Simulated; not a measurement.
# CaI2 at 2 levels of theory: results, times and hardware

The system is a crystal of composition CaI2. A relaxation of cell and atoms at the r²SCAN level (12 atoms, 4×4×4 k mesh) needed 1.9 min, on 8 threads of an Intel Xeon Platinum 8259CL (Cascade Lake). Every run below took under five minutes.

Starting cell: 12 atoms, space group P2_1/c, edges of 7.485, 7.970 and 7.711 Å, angles of 90°, 98.8° and 90°, 37.88 Å³ per atom. Relaxation of cell and atoms, computed with an electronic-structure code. Settings: plane waves to 500 eV with PAW; a 4×4×4 k mesh; no spin polarisation. r²SCAN took 1.9 min on 8 threads of an Intel Xeon Platinum 8259CL (Cascade Lake). Result: relaxed volume 38.66 Å³/atom, gap 4.02 eV.

Starting cell: 12 atoms, space group P2_1/c, edges of 7.281, 7.880 and 7.562 Å, angles of 90°, 98.4° and 90°, 35.76 Å³ per atom. Relaxation of cell and atoms, computed with an electronic-structure code. Settings: plane waves to 420 eV with PAW; a 4×4×4 k mesh; no spin polarisation. PBEsol took 65 s on 8 threads of an Arm Neoverse V2. Result: relaxed volume 36.47 Å³/atom, gap 3.42 eV.

The r²SCAN run was launched with `dft run input.yaml --threads 8 --pin off --max-ram 14336MiB --backend cpu --events-out ev --progress --plain --runs-dir out`.

Each time is the wall time of a single run on a host shared with other jobs, which makes it rough. The times of the program are those of a development build of December 2026. Gaps are read on the k mesh, which can miss the band edges. The results hold for the settings shown, and need not be converged.
